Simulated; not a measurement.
# What HF and r²SCAN cost for CH2FI

CH2FI has 5 atoms, and is taken here as neutral and with spin multiplicity 1. A run at the r²SCAN-D4/def2-SVP level (64 basis functions) finished in 0.56 s, on 2 threads of an Intel Xeon Platinum 8488C (Sapphire Rapids). Every run below took under ten seconds.

Neighbour distances: I–F 2.25 Å, C–I 1.98 Å, I–H 1.60 Å, C–H 1.09 Å. Single points, computed with an electronic-structure code. Each one ran with 2 threads of an Intel Xeon Platinum 8488C (Sapphire Rapids).

| Method | Basis | Energy (hartree) | Wall time | Notes |
| --- | --- | --- | --- | --- |
| r²SCAN-D4 | def2-SVP (64 functions) | −436.51881 | 0.56 s | no search from other starts; core potential |
| HF | STO-3G (39 functions) | −6986.75150 | 0.24 s |  |

No cost ratio is given, since the runs differ in settings.

The r²SCAN-D4/def2-SVP run was launched with `dft run input.yaml --threads 2 --pin off --max-ram 4350MiB --events-out events.jsonl --progress --plain --runs-dir runs`.

Each time is the wall time of a single run on a shared host, where other jobs can slow it. The program was a development build of December 2026, and later builds may differ in speed. Unless noted, its times include a search for a lower state from other starts. The results hold for the settings shown, and need not be converged.
